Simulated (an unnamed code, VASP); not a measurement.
# What r²SCAN cost for SrTiO3

The system is a crystal of composition SrTiO3. A relaxation of cell and atoms at the r²SCAN level (5 atoms, 6×6×6 k mesh) needed 1.9 min in the unnamed code, on 1 thread of an Intel Xeon Platinum 8259CL (Cascade Lake).

Starting cell: 5 atoms, space group Amm2, edges of 3.872, 3.960 and 3.960 Å, angles of 89.7°, 90° and 90°, 12.15 Å³ per atom. Relaxation of cell and atoms, run with the unnamed code. Settings: plane waves to 500 eV with PAW; a 6×6×6 k mesh; no spin polarisation. r²SCAN took 1.9 min on 1 thread of an Intel Xeon Platinum 8259CL (Cascade Lake). Result: relaxed volume 11.96 Å³/atom, gap 2.36 eV.

Another cell: 5 atoms, edges of 3.853, 3.855 and 3.855 Å, angles of 90°, 11.45 Å³ per atom. Single point with forces and stress, run with VASP 6.6.1. Settings: plane waves to 520 eV with PAW (O, Sr_sv, Ti_sv); an 8×8×8 k mesh; no spin polarisation. LDA result: gap 1.82 eV, pressure 1.1 GPa, largest force 0.016 eV/Å.

The r²SCAN run was launched with `dft run input.yaml --threads 1 --pin off --max-ram 2560MiB --backend cpu --events-out ev --progress --plain --runs-dir out`.

Times are wall-clock times, each measured once on a shared host, where other jobs can slow it. The unnamed code was a development build of December 2026, and later builds may differ in speed. Gaps are read on the k mesh, which can miss the band edges. Results belong to these settings; their convergence is not shown here.
